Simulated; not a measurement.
BSn8O16 at 3 levels of theory: results, times and hardware

The system is a supercell of composition BSn8O16. A run at the HSE06 level (25 atoms, 1×1×1 shifted k mesh) took 49 s, on 8 threads of an Intel Xeon Platinum 8259CL (Cascade Lake), building on an earlier run.

Cell: 25 atoms, edges of 6.827, 6.827 and 6.476 Å, angles of 90°, 12.07 Å³ per atom. Single points with forces, computed with an electronic-structure code. Settings: a 1×1×1 shifted k mesh; spin-polarised; total moment held. Each one ran with 8 threads of an Intel Xeon Platinum 8259CL (Cascade Lake).

Method  Basis                         Gap (eV)  Largest force (eV/Å)  Net moment (μB)  Wall time  Notes
PBE     PAW (an earlier set), 550 eV  0.24      0.032                 1.00             5.7 s
r²SCAN  PAW (an earlier set), 500 eV  0.44      0.307                 1.00             8.2 s
HSE06   PAW (an earlier set), 420 eV  1.06      0.475                 1.00             49 s       started from an earlier run; also populations, field gradients and analysis of states

No ratio to PBE is drawn for r²SCAN or HSE06, since the runs differ in settings. At one k point in this cell, the results of HSE06 may be off.

The HSE06 run was launched with:
    dft run input.yaml --threads 8 --pin off --max-ram 19783MiB --backend cpu --events-out ev --progress --plain --runs-dir out

Times are wall-clock times, each measured once on a shared host, where other jobs can slow it. The program was a development build of December 2026, and later builds may differ in speed. With spin, its times can include a search for a lower state. Gaps lie between the cell's highest filled and lowest empty level on the k mesh. The 1×1×1 mesh is coarse, and a denser one would cost more. The results hold for the settings shown, and need not be converged.
